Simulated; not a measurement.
# C9H12S: results and run times by method

C9H12S (SMILES CCSCc1ccccc1) has 22 atoms, and is taken here as neutral and with spin multiplicity 3, which need not be its ground state. A run at the PBE0/aug-pcseg-2 level (740 basis functions) needed 44 s, on one NVIDIA H100 GPU and 5 threads of an AMD EPYC 7R13 (Zen 3). Every run below took under a minute.

Neighbour distances: C–S 1.81 Å, C–C 1.38 to 1.52 Å, C–H 1.08 to 1.09 Å. Single point, computed with an electronic-structure code. Settings: aug-pcseg-2 (740 functions); unrestricted; density fitting. PBE0 took 44 s on one NVIDIA H100 GPU and 5 threads of an AMD EPYC 7R13 (Zen 3). Result: energy −747.80572 hartree.

Another geometry was used too. Neighbour distances: C–S 1.74 Å, C–C 1.33 to 1.46 Å, C–H 1.04 to 1.05 Å. The geometry need not be a minimum. Single point with forces, run with an electronic-structure code. Settings: aug-cc-pVDZ (342 functions); restricted open-shell. HSE06 took 38 s on one NVIDIA H100 GPU and 5 threads of an AMD EPYC 7R13 (Zen 3). Result: energy −747.59818 hartree, dipole 1.68 D.

The PBE0/aug-pcseg-2 run was launched with `dft run in.yaml --threads 5 --pin off --events-out ev --progress --plain --max-ram 66560MiB --backend cuda --devices 0, --max-vram 37GiB`.

Each time is the wall time of a single run on a shared host, where other jobs can slow it. Other jobs may have used the GPU too. The program was a development build of December 2026, and later builds may differ in speed. Unless noted, its times include a search for a lower state from other starts. Results belong to these settings; their convergence is not shown here.
